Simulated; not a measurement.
# What PBE and B3LYP cost for C2H6BO

C2H6BO has 10 atoms, and is taken here as neutral and with spin multiplicity 2. A run at the B3LYP/def2-SVP level (86 basis functions) needed 4.2 s, on 1 thread of an Arm Neoverse V1. Every run below took under ten seconds.

Neighbour distances include: C–O 1.41 Å, B–O 1.36 Å, B–C 1.54 Å, C–H 1.10 Å. Single points, run with an electronic-structure code. Settings: def2-SVP (86 functions); unrestricted. Hardware for each run: 1 thread of an Arm Neoverse V1.

| Method | Energy (hartree) | Wall time |
| --- | --- | --- |
| PBE | −179.50060 | 3.6 s |
| B3LYP | −179.75112 | 4.2 s |

No ratio is drawn from the two times, because of searches for a lower state.

The B3LYP run was launched with `dft run job.yaml --threads 1 --pin off --max-ram 3480MiB --events-out events.jsonl --progress --plain --runs-dir runs`.

Each time is the wall time of a single run on a shared host, where other jobs can slow it. The program was a development build of December 2026, and later builds may differ in speed. Unless noted, its times include a search for a lower state from other starts. Results belong to these settings; their convergence is not shown here.
